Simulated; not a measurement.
# What PBE and CAM-B3LYP cost for ThLaN2

The system is a crystal of composition ThLaN2. A run at the CAM-B3LYP level (4 atoms, 6×6×6 k mesh) finished in 4.0 min, on 4 threads of an Arm Neoverse V1. Every run below took under five minutes.

Cell: 4 atoms, space group R-3m, edges of 6.439 Å, angles of 33.4°, 17.98 Å³ per atom. Single points with forces, stress and populations, computed with an electronic-structure code. Settings: plane waves to 420 eV with PAW; a 6×6×6 k mesh; no spin polarisation. Hardware for each run: 4 threads of an Arm Neoverse V1.
- PBE (also fields on a grid): 1.6 s; no gap, pressure 0.1 GPa, largest force 0.002 eV/Å
- CAM-B3LYP (also DOS): 4.0 min; no gap, pressure 0.2 GPa, largest force 0.136 eV/Å

No cost ratio is given, since the runs differ in settings.

Starting cell: 4 atoms, space group R-3m, edges of 6.507 Å, angles of 33.3°, 18.49 Å³ per atom. Relaxation at fixed volume, run with an electronic-structure code. Settings: plane waves to 500 eV with PAW; an 8×8×8 k mesh; no spin polarisation. r²SCAN-D4 took 14 s on 4 threads of an Intel Xeon Platinum 8375C (Ice Lake). Result: no gap.

The CAM-B3LYP run was launched with `dft run input.yaml --threads 4 --pin off --max-ram 6144MiB --backend cpu --events-out ev --progress --plain --runs-dir out`.

Each time is the wall time of a single run on a host shared with other jobs, which makes it rough. The program was a development build of December 2026, and later builds may differ in speed. Results belong to these settings; their convergence is not shown here.
